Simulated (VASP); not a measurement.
# What PBE and r²SCAN cost for Li27H26I

The system is a supercell of composition Li27H26I. A run at the r²SCAN level (54 atoms, 3×3×3 k mesh) took 23 min in VASP, with 1 MPI rank on an Intel Xeon Platinum 8488C (Sapphire Rapids).

Cell: 54 atoms, edges of 8.522 Å, angles of 60°, 8.10 Å³ per atom. Single points with forces and stress, computed with VASP 6.6.1. Settings: plane waves to 520 eV with PAW (H, I, Li_sv); a 3×3×3 k mesh; no spin polarisation. Hardware for each run: 1 MPI rank on an Intel Xeon Platinum 8488C (Sapphire Rapids).

| Method | Gap (eV) | Largest force (eV/Å) | Wall time | Notes |
| --- | --- | --- | --- | --- |
| PBE | 3.47 | 0.009 | 6.6 min |  |
| r²SCAN | 4.07 | 0.038 | 23 min | also field gradients |

No ratio is drawn from the two times, since the runs differ in settings. The gap is 0.60 eV wider with r²SCAN than with PBE. The time of r²SCAN includes a first step with PBE, which took 4.3 min.

Each step of the r²SCAN run was launched with `mpirun -np 1 vasp_std > vasp.out`.

Each time is the wall time of a single run on a host shared with other jobs, which makes it rough. Gaps lie between the cell's highest filled and lowest empty level on the k mesh. Results belong to these settings; their convergence is not shown here.
